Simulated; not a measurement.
# The cost of calculations on GaAlBSiH3

GaAlBSiH3 has 7 atoms, and is taken here as neutral and with spin multiplicity 1. A run at the r²SCAN-D4/def2-SVP level (97 basis functions) took 3.9 s, on 1 thread of an Arm Neoverse V2. Every run below took under ten seconds.

Neighbour distances include: Ga–Si 2.49 Å, Ga–Al 2.74 Å, Ga–B 2.12 Å, Al–Si 2.47 Å. Single points, run with an electronic-structure code. Each run used 1 thread of an Arm Neoverse V2.
- r²SCAN-D4 (def2-SVP, 97 functions; no search from other starts): 3.9 s; energy −2482.79679 hartree
- HF (STO-3G, 44 functions): 0.92 s; energy −2451.38048 hartree

No cost ratio is given, since the runs differ in settings.

The r²SCAN-D4/def2-SVP run was launched with `dft run input.yaml --threads 1 --pin off --max-ram 2610MiB --events-out events.jsonl --progress --plain --runs-dir runs`.

Times are wall-clock times, each measured once on a host shared with other jobs, which makes it rough. The times of the program are those of a development build of December 2026. Unless noted, its times include a search for a lower state from other starts. The results hold for the settings shown, and need not be converged.
